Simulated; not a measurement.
The cost of calculations on ZnInBH4O

ZnInBH4O (SMILES [BH2][InH][O][ZnH]) has 8 atoms, and is taken here as neutral and with spin multiplicity 3, which need not be its ground state. A run at the RPA@r²SCAN/def2-mTZVPP level (132 basis functions) needed 26 s, on 2 threads of an AMD EPYC 7R13 (Zen 3). Every run below took under a minute.

Neighbour distances include: In–O 1.99 Å, In–B 2.24 Å, Zn–O 1.76 Å, In–H 1.73 Å. Single point, computed with an electronic-structure code. Settings: def2-mTZVPP (132 functions); unrestricted; density fitting; core potential. RPA@r²SCAN (11 frozen orbitals) took 26 s on 2 threads of an AMD EPYC 7R13 (Zen 3). Result: energy −2069.97352 hartree, correlation energy −1.25748 hartree.

Another geometry was used too. Neighbour distances include: In–O 2.10 Å, In–B 2.25 Å, Zn–O 1.73 Å, In–H 1.71 Å. The geometry need not be a minimum. Single point with forces, computed with an electronic-structure code. Settings: def2-SVPD (141 functions); unrestricted; core potential. B3LYP5 took 26 s on 2 threads of an AMD EPYC 7R13 (Zen 3). Result: energy −2071.40457 hartree, dipole 3.19 D.

The RPA@r²SCAN/def2-mTZVPP run was launched with:
    dft run in.yaml --threads 2 --pin off --events-out ev --progress --plain --max-ram 32768MiB --backend cpu

Each time is the wall time of a single run on a shared host, where other jobs can slow it. The times of the program are those of a development build of December 2026. Unless noted, its times include a search for a lower state from other starts. The results hold for the settings shown, and need not be converged.
